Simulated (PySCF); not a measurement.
# C6H10P2S: results and run times by method

C6H10P2S (SMILES CP(CP)c1ccsc1) has 19 atoms, and is taken here as neutral and with spin multiplicity 1. An NMR calculation at the PBE0/pcSseg-1 level (224 basis functions) needed 40 s in PySCF, on 1 thread of an Arm Neoverse V2. Every run below took under a minute.

Neighbour distances include: C–S 1.72 Å, C–P 1.83 to 1.86 Å, C–C 1.37 to 1.43 Å, P–H 1.43 Å. NMR calculations, computed with PySCF 2.14.0 (with in-house routines). Settings: pcSseg-1 (224 functions); density fitting. Each one ran with 1 thread of an Arm Neoverse V2.
- KT2: 54 s; mean C shielding 91.6 ppm, mean H shielding 27.88 ppm, HOMO–LUMO gap 4.21 eV
- PBE0 (continuum solvent, dichloromethane): 40 s; mean C shielding 85.6 ppm, mean H shielding 27.76 ppm, HOMO–LUMO gap 6.21 eV

No cost ratio is given, since the runs differ in settings.

Each time is the wall time of a single run on a host shared with other jobs, which makes it rough. Results belong to these settings; their convergence is not shown here.
